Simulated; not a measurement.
# Cs4H3 at 3 levels of theory: results, times and hardware

Cs4H3 has 7 atoms, and is taken here with a charge of +1 and with spin multiplicity 1. A run at the PBE0-D4/def2-TZVP level (134 basis functions) needed 2.7 s, on 4 threads of an Arm Neoverse V2, building on an earlier run. Every run below took under ten seconds.

Neighbour distances: Cs–Cs 4.38 to 5.53 Å, Cs–H 2.66 to 3.05 Å. Single points, run with an electronic-structure code. Settings: def2-TZVP (134 functions); no search from other starts; core potential; started from an earlier run. Each run used 4 threads of an Arm Neoverse V2.

| Method | Energy (hartree) | HOMO–LUMO gap (eV) | Wall time |
| --- | --- | --- | --- |
| PBE-D4 | −82.28053 | 0.72 | 2.5 s |
| r²SCAN-D4 | −82.29786 | 1.34 | 4.6 s |
| PBE0-D4 | −82.25680 | 2.08 | 2.7 s |

No ratio to PBE-D4 is drawn for r²SCAN-D4 or PBE0-D4, because of a start from an earlier run.

The PBE0-D4 run was launched with `dft run in.yaml --threads 4 --pin off --events-out ev --progress --plain --max-ram 3916MiB`.

Each time is the wall time of a single run on a host shared with other jobs, which makes it rough. The program was a development build of December 2026, and later builds may differ in speed. The results hold for the settings shown, and need not be converged.
